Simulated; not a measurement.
# Cs3 at 9 levels of theory: results, times and hardware

Cs3 has 3 atoms, and is taken here with a charge of +1 and with spin multiplicity 3, which need not be its ground state. A run at the CCSD(T)/def2-TZVPP level (108 basis functions) finished in 18 s, on 2 threads of an Arm Neoverse V1, building on an earlier run. Every run below took under a minute.

Neighbour distances: Cs–Cs 5.56 Å. Single points, computed with an electronic-structure code. Settings: unrestricted; no search from other starts; core potential; started from an earlier run. Each run used 2 threads of an Arm Neoverse V1.

| Method | Basis | Energy (hartree) | Correlation energy (hartree) | Wall time | Notes |
| --- | --- | --- | --- | --- | --- |
| LDA | def2-TZVP (87 functions) | −60.10497 | – | 2.6 s |  |
| PBE | def2-TZVP (87 functions) | −60.33663 | – | 4.9 s |  |
| r²SCAN | def2-TZVP (87 functions) | −60.34579 | – | 9.0 s |  |
| r²SCANh | def2-TZVP (87 functions) | −60.32536 | – | 10 s |  |
| ωB97M-V | def2-TZVP (87 functions) | −60.09441 | – | 27 s |  |
| ωB97X-V | def2-TZVP (87 functions) | −60.27339 | – | 28 s |  |
| MP2 | def2-TZVP (87 functions) | −59.77334 | −0.30198 | 1.5 s | no frozen orbitals |
| RPA@PBE | def2-TZVP (87 functions) | −59.93760 | −0.47785 | 6.5 s | no frozen orbitals |
| CCSD(T) | def2-TZVPP (108 functions) | −59.93415 | −0.46276 | 18 s | no frozen orbitals |

No ratio to PBE/def2-TZVP is drawn for the higher levels, because of different settings or a start from an earlier run.

The CCSD(T)/def2-TZVPP run was launched with `dft run in.yaml --threads 2 --pin off --events-out ev --progress --plain --max-ram 4352MiB`.

Each time is the wall time of a single run on a host shared with other jobs, which makes it rough. The times of the program are those of a development build of December 2026. The results hold for the settings shown, and need not be converged.
